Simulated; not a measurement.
# Timings for GeH5S: PBE, CCSD(T) and more

GeH5S (SMILES [SH2+][GeH3]) has 7 atoms, and is taken here with a charge of +1 and with spin multiplicity 1. A run at the CCSD(T)/def2-TZVPP level (160 basis functions) finished in 59 s, on 2 threads of an AMD EPYC. Every run below took under five minutes.

Neighbour distances: Ge–S 2.39 Å, Ge–H 1.52 Å, S–H 1.35 Å. Single points, run with an electronic-structure code. Settings: def2-TZVPP (160 functions). Each one ran with 2 threads of an AMD EPYC.
- PBE-D4: 5.0 s; energy −2477.43884 hartree
- r²SCAN-D4: 8.5 s; energy −2477.89366 hartree
- B3LYP-D4: 6.5 s; energy −2478.00901 hartree
- PBE0-D4: 8.5 s; energy −2477.53036 hartree, HOMO–LUMO gap 8.91 eV
- ωB97M-V: 19 s; energy −2477.77430 hartree
- CCSD(T) (14 frozen orbitals): 59 s; energy −2476.05967 hartree, correlation energy −0.49401 hartree

With matching settings and hardware, r²SCAN-D4 took about 1.7 times as long as PBE-D4, ωB97M-V about 3.7 times and CCSD(T) about 12 times.

The CCSD(T) run was launched with `dft run in.yaml --threads 2 --pin off --events-out ev --progress --plain --max-ram 4352MiB`.

Each time is the wall time of a single run on a host shared with other jobs, which makes it rough. The program was a development build of December 2026, and later builds may differ in speed. Unless noted, its times include a search for a lower state from other starts. The results hold for the settings shown, and need not be converged.
